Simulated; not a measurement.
# Timings for C2H5Ga: r²SCAN, CCSD(T) and more

C2H5Ga (SMILES C[CH2][Ga]) has 8 atoms, and is taken here as neutral and with spin multiplicity 1. A run at the CCSD(T)/def2-TZVP level (140 basis functions) finished in 67 s, on 2 threads of an AMD EPYC (Zen 3).

Neighbour distances: Ga–C 2.05 Å, C–C 1.53 Å, C–H 1.09 to 1.10 Å. Single points, computed with an electronic-structure code. Hardware for each run: 2 threads of an AMD EPYC (Zen 3).
- PBE0 (def2-TZVPD, 173 functions; also forces): 16 s; energy −2003.72492 hartree, HOMO–LUMO gap 4.07 eV, dipole 0.61 D
- CCSD(T) (def2-TZVP, 140 functions; 11 frozen orbitals): 67 s; energy −2002.49680 hartree, correlation energy −0.59669 hartree

No ratio is drawn from the two times, since the runs differ in settings.

Another geometry was used too. Neighbour distances: Ga–C 2.16 Å, C–C 1.54 Å, C–H 1.09 to 1.10 Å. Single point, run with an electronic-structure code. Settings: def2-SVP (85 functions); no search from other starts. r²SCAN-D4 took 5.4 s on 2 threads of an AMD EPYC (Zen 3). Result: energy −2003.67714 hartree.

The CCSD(T)/def2-TZVP run was launched with `dft run input.yaml --threads 2 --pin off --max-ram 4350MiB --events-out events.jsonl --progress --plain --runs-dir runs`.

Times are wall-clock times, each measured once on a shared host, where other jobs can slow it. The program was a development build of December 2026, and later builds may differ in speed. Unless noted, its times include a search for a lower state from other starts. Results belong to these settings; their convergence is not shown here.
